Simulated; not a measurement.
# The cost of calculations on C4H11BSi

C4H11BSi (SMILES CB1CCC[SiH2]1) has 17 atoms, and is taken here as neutral and with spin multiplicity 1. A run at the CCSD(T)/def2-SVP level (143 basis functions) finished in 17 s, on 4 threads of an Arm Neoverse V2.

Neighbour distances include: Si–C 1.92 Å, B–Si 2.04 Å, C–C 1.55 Å, B–C 1.56 to 1.58 Å. Single points, run with an electronic-structure code. Each run used 4 threads of an Arm Neoverse V2.
- MP2 (def2-TZVPP, 351 functions; 10 frozen orbitals): 6.6 s; energy −472.47395 hartree, correlation energy −0.91383 hartree
- CCSD(T) (def2-SVP, 143 functions; 10 frozen orbitals): 17 s; energy −472.11961 hartree, correlation energy −0.85498 hartree

No cost ratio is given, since the runs differ in settings.

Another geometry was used too. Neighbour distances include: Si–C 1.92 Å, B–Si 1.97 Å, C–C 1.53 to 1.54 Å, B–C 1.57 to 1.58 Å. Single point, run with an electronic-structure code. Settings: def2-SVP (143 functions); no search from other starts. r²SCAN-D4 took 1.6 s on 4 threads of an Arm Neoverse V2. Result: energy −473.00884 hartree.

The CCSD(T)/def2-SVP run was launched with `dft run input.yaml --threads 4 --pin off --max-ram 7830MiB --events-out events.jsonl --progress --plain --runs-dir runs`.

Times are wall-clock times, each measured once on a host shared with other jobs, which makes it rough. The program was a development build of December 2026, and later builds may differ in speed. Unless noted, its times include a search for a lower state from other starts. Results belong to these settings; their convergence is not shown here.
